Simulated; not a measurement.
# How long does r²SCAN take for La3Ag?

The system is a crystal of composition La3Ag. A run at the r²SCAN level (8 atoms, 6×6×6 k mesh) finished in 91 s, on 2 threads of an Arm Neoverse N1. Every run below took under five minutes.

Cell: 8 atoms, space group P6_3/mmc, edges of 7.256, 7.256 and 5.431 Å, angles of 90°, 90° and 120°, 30.95 Å³ per atom. Single points with forces, stress, Bader charges and fields on a grid, run with an electronic-structure code. Settings: plane waves to 500 eV with PAW; a 6×6×6 k mesh; no spin polarisation. Each one ran with 2 threads of an Arm Neoverse N1.
- PBE: 69 s; no gap, pressure 0.1 GPa, largest force 0.010 eV/Å
- r²SCAN: 91 s; no gap, pressure −0.3 GPa, largest force 0.108 eV/Å

No cost ratio is given, since the runs differ in settings.

The r²SCAN run was launched with `dft run input.yaml --threads 2 --pin off --max-ram 4096MiB --backend cpu --events-out ev --progress --plain --runs-dir out`.

Each time is the wall time of a single run on a host shared with other jobs, which makes it rough. The program was a development build of December 2026, and later builds may differ in speed. Results belong to these settings; their convergence is not shown here.
